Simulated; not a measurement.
# The cost of calculations on CHSi2Sn

CHSi2Sn (SMILES [SiH]#[Si][C]#[Sn]) has 5 atoms, and is taken here as neutral and with spin multiplicity 2. A run at the r²SCAN-D4/def2-SVP level (81 basis functions) finished in 3.9 s, on 1 thread of an Intel Xeon 6975P-C (Granite Rapids).

Neighbour distances: Sn–C 1.98 Å, Si–Si 2.21 Å, Si–C 1.76 Å, Si–H 1.54 Å. Single points, run with an electronic-structure code. Settings: unrestricted. Hardware for each run: 1 thread of an Intel Xeon 6975P-C (Granite Rapids).
- r²SCAN-D4 (def2-SVP, 81 functions; no search from other starts; core potential): 3.9 s; energy −831.63095 hartree
- HF (STO-3G, 51 functions): 8.7 s; energy −6572.23879 hartree

No ratio is drawn from the two times, since the runs differ in settings. ⟨S²⟩ of the unrestricted determinant reaches 2.05, against 0.75 for a pure spin state.

The r²SCAN-D4/def2-SVP run was launched with `dft run input.yaml --threads 1 --pin off --max-ram 2610MiB --events-out events.jsonl --progress --plain --runs-dir runs`.

Times are wall-clock times, each measured once on a shared host, where other jobs can slow it. The times of the program are those of a development build of December 2026. Unless noted, its times include a search for a lower state from other starts. The results hold for the settings shown, and need not be converged.
